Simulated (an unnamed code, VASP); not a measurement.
Rb3IrF6 at 2 levels of theory: results, times and hardware

The system is a crystal of composition Rb3IrF6. A relaxation of cell and atoms at the r²SCAN+rVV10 level (10 atoms, 4×4×4 k mesh) needed 2.6 h in VASP, with 1 MPI rank on an Intel Xeon.

Starting cell: 10 atoms, space group R-3, edges of 6.269 Å, angles of 63.6°, 18.79 Å³ per atom. Relaxation of cell and atoms, run with VASP 6.6.1. Settings: plane waves to 660 eV with PAW (F, Ir, Rb_sv); a 4×4×4 k mesh; no spin polarisation. r²SCAN+rVV10 took 2.6 h with 1 MPI rank on an Intel Xeon. Result: relaxed volume 18.51 Å³/atom, gap 3.06 eV.

The time of r²SCAN+rVV10 includes a first relaxation with PBE, which took 20 min.

Starting cell: 10 atoms, space group R3, edges of 6.850 Å, angles of 55.5°, 20.33 Å³ per atom. Relaxation of cell and atoms, run with the unnamed code. Settings: plane waves to 420 eV with PAW; a 4×4×4 k mesh; no spin polarisation. PBEsol result: relaxed volume 18.80 Å³/atom, gap 2.48 eV.

Each step of the r²SCAN+rVV10 run was launched with:
    mpirun -np 1 vasp_std > vasp.out

Times are wall-clock times, each measured once on a host shared with other jobs, which makes it rough. The unnamed code was a development build of December 2026. Gaps are read on the k mesh, which can miss the band edges. Results belong to these settings; their convergence is not shown here.
